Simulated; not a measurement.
# How long does r²SCAN take for ZnSi2HO?

ZnSi2HO has 5 atoms, and is taken here with a charge of −1 and with spin multiplicity 1. A run at the r²SCAN-D4/def2-SVPD level (113 basis functions) finished in 3.0 s, on 2 threads of an Arm Neoverse V1. Every run below took under ten seconds.

Neighbour distances: Zn–Si 2.44 to 2.45 Å, Si–Si 2.26 Å, Si–O 1.70 to 1.71 Å. No bond of normal length joins ZnSi2O and H, which come within 2.17 Å. Single points, computed with an electronic-structure code. Hardware for each run: 2 threads of an Arm Neoverse V1.
- r²SCAN-D4 (def2-SVPD, 113 functions; no search from other starts): 3.0 s; energy −2433.58167 hartree
- HF (STO-3G, 42 functions): 2.5 s; energy −2402.61517 hartree

No cost ratio is given, since the runs differ in settings.

The r²SCAN-D4/def2-SVPD run was launched with `dft run input.yaml --threads 2 --pin off --max-ram 4350MiB --events-out events.jsonl --progress --plain --runs-dir runs`.

Times are wall-clock times, each measured once on a shared host, where other jobs can slow it. The times of the program are those of a development build of December 2026. Unless noted, its times include a search for a lower state from other starts. The results hold for the settings shown, and need not be converged.
